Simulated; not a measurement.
# What PBE and CCSD(T) cost for WH4O5

WH4O5 has 10 atoms, and is taken here as neutral and with spin multiplicity 1. A run at the CCSD(T)/def2-SVP level (122 basis functions) finished in 26 s, on 4 threads of an Arm Neoverse V2, building on an earlier run.

Neighbour distances: W–O 1.89 to 2.43 Å, O–O 1.44 to 1.45 Å, W–H 1.69 Å, O–H 0.96 to 0.98 Å. Single points, computed with an electronic-structure code. Settings: no search from other starts; core potential; started from an earlier run. Each one ran with 4 threads of an Arm Neoverse V2.

| Method | Basis | Energy (hartree) | Correlation energy (hartree) | HOMO–LUMO gap (eV) | Dipole (D) | Wall time | Notes |
| --- | --- | --- | --- | --- | --- | --- | --- |
| PBE-D4 | def2-TZVP (219 functions) | −445.38846 | – | 2.37 | 1.83 | 2.4 s | also forces |
| r²SCAN-D4 | def2-TZVP (219 functions) | −445.56924 | – | 2.71 | – | 3.9 s |  |
| B3LYP-D4 | def2-TZVP (219 functions) | −445.72711 | – | 4.18 | – | 2.8 s |  |
| PBE0-D4 | def2-TZVP (219 functions) | −445.28178 | – | 4.66 | – | 2.8 s |  |
| ωB97X-V | def2-TZVP (219 functions) | −445.51267 | – | 9.21 | – | 8.0 s |  |
| CCSD(T) | def2-SVP (122 functions) | −443.88115 | −1.38903 | – | – | 26 s | 5 frozen orbitals |

No ratio to PBE-D4/def2-TZVP is drawn for the higher levels, since the runs differ in settings.

The CCSD(T)/def2-SVP run was launched with `dft run in.yaml --threads 4 --pin off --events-out ev --progress --plain --max-ram 4787MiB`.

Times are wall-clock times, each measured once on a host shared with other jobs, which makes it rough. The program was a development build of December 2026, and later builds may differ in speed. Results belong to these settings; their convergence is not shown here.
